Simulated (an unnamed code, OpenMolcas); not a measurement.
# C3H12GaN: results and run times by method

C3H12GaN (SMILES [CH3][Ga-]([CH3])([CH3])[NH3+]) has 17 atoms, and is taken here as neutral and with spin multiplicity 3, which need not be its ground state.

Neighbour distances: Ga–N 2.18 Å, Ga–C 2.00 Å, N–H 1.01 Å, C–H 1.09 Å. Single points, run with OpenMolcas 26.06. Settings: 6-31G* (112 functions); unrestricted. Each one ran with 1 thread of an Arm Neoverse V2.

| Method | Energy (hartree) | Dipole (D) | Wall time |
| --- | --- | --- | --- |
| BLYP | −2100.61677 | 4.91 | 6.4 min |
| PBE | −2100.11850 | 5.00 | 4.6 min |
| TPSS | −2100.68554 | 5.18 | 9.2 min |
| r²SCAN | −2100.52216 | 4.04 | 6.7 min |
| HF | −2097.75874 | 1.37 | 36 s |

No ratio to PBE is drawn for TPSS or r²SCAN, because of possibly different loads on the hosts.

The geometry is the same as above. Single point, run with the unnamed code. Settings: 6-31G* (119 functions); unrestricted. B3LYP result: energy −2100.72224 hartree.

The B3LYP run was launched with `dft run molecule.yaml --threads 1 --pin off --max-ram 3480MiB --events-out events.jsonl --progress --plain --runs-dir runs`.

Times are wall-clock times, each measured once on a shared host, where other jobs can slow it. The results hold for the settings shown, and need not be converged.
